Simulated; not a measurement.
# How long does CCSD(T) take for C5H9BrO?

C5H9BrO (SMILES OC1CCC(Br)C1) has 16 atoms, and is taken here as neutral and with spin multiplicity 1. A run at the CCSD(T)/def2-SVP level (161 basis functions) took 53 s, on 4 threads of an Arm Neoverse V2. Every run below took under a minute.

Neighbour distances include: C–Br 2.01 Å, C–O 1.41 Å, C–C 1.52 to 1.56 Å, O–H 0.97 Å. Single points, computed with an electronic-structure code. Hardware for each run: 4 threads of an Arm Neoverse V2.

| Method | Basis | Energy (hartree) | Correlation energy (hartree) | Wall time | Notes |
| --- | --- | --- | --- | --- | --- |
| MP2 | def2-TZVPP (360 functions) | −2843.33037 | −1.37190 | 11 s | 15 frozen orbitals |
| CCSD(T) | def2-SVP (161 functions) | −2842.55216 | −1.21319 | 53 s | 15 frozen orbitals |

No cost ratio is given, since the runs differ in settings.

Another geometry was used too. Neighbour distances include: C–Br 1.96 Å, C–O 1.41 Å, C–C 1.52 to 1.55 Å, O–H 0.96 Å. Single point, computed with an electronic-structure code. Settings: def2-SVP (161 functions); no search from other starts. r²SCAN-D4 took 2.2 s on 4 threads of an Arm Neoverse V2. Result: energy −2844.65254 hartree.

The CCSD(T)/def2-SVP run was launched with `dft run input.yaml --threads 4 --pin off --max-ram 7830MiB --events-out events.jsonl --progress --plain --runs-dir runs`.

Each time is the wall time of a single run on a shared host, where other jobs can slow it. The program was a development build of December 2026, and later builds may differ in speed. Unless noted, its times include a search for a lower state from other starts. Results belong to these settings; their convergence is not shown here.
